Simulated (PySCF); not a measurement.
# CmH2O: results and run times by method

CmH2O has 4 atoms, and is taken here with a charge of +3 and with spin multiplicity 8, which need not be its ground state. A run at the B3LYP level (111 basis functions) needed 4.8 s in PySCF, on 4 threads of an Arm Neoverse V1, building on an earlier run. Every run below took under ten seconds.

Neighbour distances: Cm–O 2.22 Å, O–H 1.00 Å. Single points with forces, computed with PySCF 2.14.0. Settings: Cm Stuttgart RSC 1997 with ECP60, O def2-SVP, H def2-SVP (111 functions); unrestricted; density fitting; started from an earlier run. Each one ran with 4 threads of an Arm Neoverse V1.

| Method | Energy (hartree) | Wall time |
| --- | --- | --- |
| HF | −711.83975 | 2.7 s |
| B3LYP | −714.13417 | 4.8 s |
| CAM-B3LYP | −713.98272 | 6.2 s |
| ωB97X | −714.02724 | 6.2 s |

No ratio to HF is drawn for B3LYP, CAM-B3LYP or ωB97X, because of a start from an earlier run.

The B3LYP run was launched with `OMP_NUM_THREADS=4 python run.py`.

Each time is the wall time of a single run on a host shared with other jobs, which makes it rough. Results belong to these settings; their convergence is not shown here.
